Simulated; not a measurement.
# Cd7H20S7: results and run times by method

Cd7H20S7 has 34 atoms, and is taken here with a charge of +1 and with spin multiplicity 2. A run at the PBE0-D4/def2-TZVP level (659 basis functions) needed 12 s, on one NVIDIA H100 GPU and 2 threads of an AMD EPYC 7R13 (Zen 3), building on an earlier run.

Neighbour distances: Cd–Cd 3.16 to 3.30 Å, Cd–S 2.58 to 3.07 Å, Cd–H 1.67 to 2.01 Å, S–H 1.35 to 1.38 Å. No bond of normal length joins Cd7H18S6 and H2S, which come within 2.37 Å. Single points, computed with an electronic-structure code. Settings: def2-TZVP (659 functions); unrestricted; no search from other starts; density fitting; core potential; started from an earlier run. Each one ran with one NVIDIA H100 GPU and 2 threads of an AMD EPYC 7R13 (Zen 3).

| Method | Energy (hartree) | Wall time |
| --- | --- | --- |
| PBE-D4 | −3972.46645 | 10 s |
| PBE0-D4 | −3972.63665 | 12 s |

No cost ratio is given, because of a start from an earlier run.

The PBE0-D4 run was launched with `dft run in.yaml --threads 2 --pin off --events-out ev --progress --plain --max-ram 32768MiB --backend cuda --devices 0, --max-vram 18GiB`.

Times are wall-clock times, each measured once on a host shared with other jobs, which makes it rough. Other jobs may have used the GPU too. The times of the program are those of a development build of December 2026. The results hold for the settings shown, and need not be converged.
